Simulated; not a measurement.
# How long does CCSD(T) take for KBH3O3?

KBH3O3 has 8 atoms, and is taken here with a charge of +1 and with spin multiplicity 1. A run at the CCSD(T)/def2-TZVPPD level (244 basis functions) finished in 43 s, on 4 threads of an Intel Xeon 6975P-C (Granite Rapids).

Neighbour distances: K–O 3.29 to 3.36 Å, B–O 1.35 to 1.38 Å, O–H 0.96 Å. Single points, run with an electronic-structure code. Settings: def2-TZVPPD (244 functions). Hardware for each run: 4 threads of an Intel Xeon 6975P-C (Granite Rapids).

| Method | Energy (hartree) | Correlation energy (hartree) | HOMO–LUMO gap (eV) | Wall time | Notes |
| --- | --- | --- | --- | --- | --- |
| PBE-D4 | −851.89083 | – | – | 1.8 s |  |
| r²SCAN-D4 | −852.22784 | – | – | 2.5 s |  |
| B3LYP-D4 | −852.41406 | – | – | 2.2 s |  |
| PBE0-D4 | −851.94541 | – | 8.23 | 1.8 s |  |
| ωB97M-V | −852.28929 | – | – | 5.5 s |  |
| CCSD(T) | −851.36686 | −1.02163 | – | 43 s | 9 frozen orbitals |

At the same numerical settings on the same kind of machine, r²SCAN-D4 took about 1.4 times as long as PBE-D4, ωB97M-V about 3.1 times and CCSD(T) about 24 times.

The CCSD(T) run was launched with `dft run in.yaml --threads 4 --pin off --events-out ev --progress --plain --max-ram 9574MiB`.

Each time is the wall time of a single run on a host shared with other jobs, which makes it rough. The times of the program are those of a development build of December 2026. Unless noted, its times include a search for a lower state from other starts. Results belong to these settings; their convergence is not shown here.
